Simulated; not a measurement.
Si36C35 at 2 levels of theory: results, times and hardware

The system is a supercell of composition Si36C35 with a charge of −1 per cell. A run at the HSE06 level (71 atoms, 2×2×2 k mesh) took 25 min, on 8 threads of an Arm Neoverse V2.

Cell: 71 atoms, edges of 9.219, 9.219 and 10.053 Å, angles of 90°, 90° and 120°, 10.42 Å³ per atom. Single point with forces, run with an electronic-structure code. Settings: plane waves to 420 eV with PAW; a 2×2×2 k mesh; spin-polarised; total moment held. HSE06 took 25 min on 8 threads of an Arm Neoverse V2. Result: no gap, largest force 0.236 eV/Å, net moment 1.00 μB.

Starting cell: 71 atoms, edges of 9.219, 9.219 and 10.053 Å, angles of 90°, 90° and 120°, 10.42 Å³ per atom. Its atoms' positions may differ from those above. Relaxation of the atoms, run with an electronic-structure code. Settings: plane waves to 420 eV with PAW; a 2×2×2 k mesh; spin-polarised; total moment held. PBE took 32 s on 8 threads of an AMD EPYC 9R45 (Zen 5). Result: no gap, net moment 1.00 μB.

The HSE06 run was launched with:
    dft run input.yaml --threads 8 --pin off --max-ram 32768MiB --backend cpu --events-out ev --progress --plain --runs-dir out

Times are wall-clock times, each measured once on a shared host, where other jobs can slow it. The program was a development build of December 2026, and later builds may differ in speed. With spin, its times can include a search for a lower state. Results belong to these settings; their convergence is not shown here.
